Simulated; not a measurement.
# How long does r²SCAN take for LiSiNHTe?

LiSiNHTe (SMILES [Si]#[N+][Li-][TeH]) has 5 atoms, and is taken here as neutral and with spin multiplicity 2. A run at the r²SCAN-D4/def2-SVP level (72 basis functions) needed 7.5 s, on 1 thread of an Arm Neoverse V1. Every run below took under a minute.

Neighbour distances: Li–Te 2.63 Å, Si–N 1.59 Å, Li–N 1.74 Å, Te–H 1.66 Å. Single points, run with an electronic-structure code. Settings: unrestricted. Each run used 1 thread of an Arm Neoverse V1.

| Method | Basis | Energy (hartree) | Wall time | Notes |
| --- | --- | --- | --- | --- |
| r²SCAN-D4 | def2-SVP (72 functions) | −620.26780 | 7.5 s | no search from other starts; core potential |
| HF | STO-3G (47 functions) | −6894.40706 | 9.9 s |  |

No cost ratio is given, since the runs differ in settings. ⟨S²⟩ of the unrestricted determinant reaches 1.03, against 0.75 for a pure spin state.

The r²SCAN-D4/def2-SVP run was launched with `dft run input.yaml --threads 1 --pin off --max-ram 2610MiB --events-out events.jsonl --progress --plain --runs-dir runs`.

Each time is the wall time of a single run on a host shared with other jobs, which makes it rough. The times of the program are those of a development build of December 2026. Unless noted, its times include a search for a lower state from other starts. The results hold for the settings shown, and need not be converged.
